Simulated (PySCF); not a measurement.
# YbH14O7 at 4 levels of theory: results, times and hardware

YbH14O7 has 22 atoms, and is taken here with a charge of +3 and with spin multiplicity 1. A run at the TPSSh level (201 basis functions) took 33 s in PySCF, on 4 threads of an Arm Neoverse V1, building on an earlier run. Every run below took under a minute.

Neighbour distances: Yb–O 2.33 to 2.40 Å, O–H 0.98 to 0.99 Å. Single points with forces, run with PySCF 2.14.0. Settings: Yb lcecp-1-SVP with ECP59, O def2-SVP, H def2-SVP (201 functions); density fitting; 13 f electrons in the core, outside the multiplicity; started from an earlier run. Each run used 4 threads of an Arm Neoverse V1.
- M06-L: 32 s; energy −573.18438 hartree, HOMO–LUMO gap 6.17 eV
- r²SCAN: 32 s; energy −572.98293 hartree, HOMO–LUMO gap 6.06 eV
- HF: 8.6 s; energy −570.08419 hartree, HOMO–LUMO gap 16.78 eV
- TPSSh: 33 s; energy −573.19757 hartree, HOMO–LUMO gap 6.84 eV

No ratio to M06-L is drawn for TPSSh, because of a start from an earlier run.

The TPSSh run was launched with `OMP_NUM_THREADS=4 python run.py`.

Each time is the wall time of a single run on a shared host, where other jobs can slow it. Results belong to these settings; their convergence is not shown here.
